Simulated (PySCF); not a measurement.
# The cost of calculations on CH4B2F2

CH4B2F2 (SMILES BCB(F)F) has 9 atoms, and is taken here as neutral and with spin multiplicity 1. An NMR calculation at the B3LYP/pcSseg-2 level (236 basis functions) took 19 s in PySCF, on 1 thread of an Arm Neoverse V1. Every run below took under a minute.

Neighbour distances: B–F 1.32 Å, B–C 1.56 Å, C–H 1.10 Å, B–H 1.21 Å. NMR calculations, computed with PySCF 2.14.0 (with in-house routines). Settings: pcSseg-2 (236 functions); density fitting. Hardware for each run: 1 thread of an Arm Neoverse V1.
- BP86: 27 s; mean C shielding 143.7 ppm, mean H shielding 25.92 ppm, HOMO–LUMO gap 5.14 eV
- PBE: 27 s; mean C shielding 143.3 ppm, mean H shielding 25.80 ppm, HOMO–LUMO gap 5.07 eV
- B3LYP: 19 s; mean C shielding 147.2 ppm, mean H shielding 26.32 ppm, HOMO–LUMO gap 7.09 eV
- BHandHLYP: 18 s; mean C shielding 155.9 ppm, mean H shielding 26.56 ppm, HOMO–LUMO gap 9.94 eV
- PBE0: 19 s; mean C shielding 151.7 ppm, mean H shielding 26.05 ppm, HOMO–LUMO gap 7.50 eV

On like hardware and at like settings, B3LYP took about 0.70 times as long as PBE. A ratio under one can come from fewer iterations or a quieter host. No ratio to PBE is drawn for BHandHLYP or PBE0, because of possibly different loads on the hosts.

Times are wall-clock times, each measured once on a host shared with other jobs, which makes it rough. Results belong to these settings; their convergence is not shown here.
